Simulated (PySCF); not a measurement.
# Timings for C6H12Cl2Ge: KT2 and PBE0

C6H12Cl2Ge (SMILES Cl[CH](Cl)[GeH]1[CH2]CCC[CH2]1) has 21 atoms, and is taken here as neutral and with spin multiplicity 1. An NMR calculation at the PBE0/pcSseg-1 level (251 basis functions) took 55 s in PySCF, on 1 thread of an Arm Neoverse V2. Every run below took under five minutes.

Neighbour distances include: Ge–C 1.95 to 1.99 Å, C–Cl 1.78 to 1.79 Å, C–C 1.53 Å, Ge–H 1.54 Å. NMR calculations, computed with PySCF 2.14.0 (with in-house routines). Settings: pcSseg-1 (251 functions); density fitting. Each one ran with 1 thread of an Arm Neoverse V2.
- KT2: 65 s; mean C shielding 150.1 ppm, mean H shielding 29.04 ppm, HOMO–LUMO gap 5.23 eV
- PBE0 (continuum solvent, chloroform): 55 s; mean C shielding 154.3 ppm, mean H shielding 29.26 ppm, HOMO–LUMO gap 7.51 eV

No ratio is drawn from the two times, since the runs differ in settings.

Each time is the wall time of a single run on a shared host, where other jobs can slow it. The results hold for the settings shown, and need not be converged.
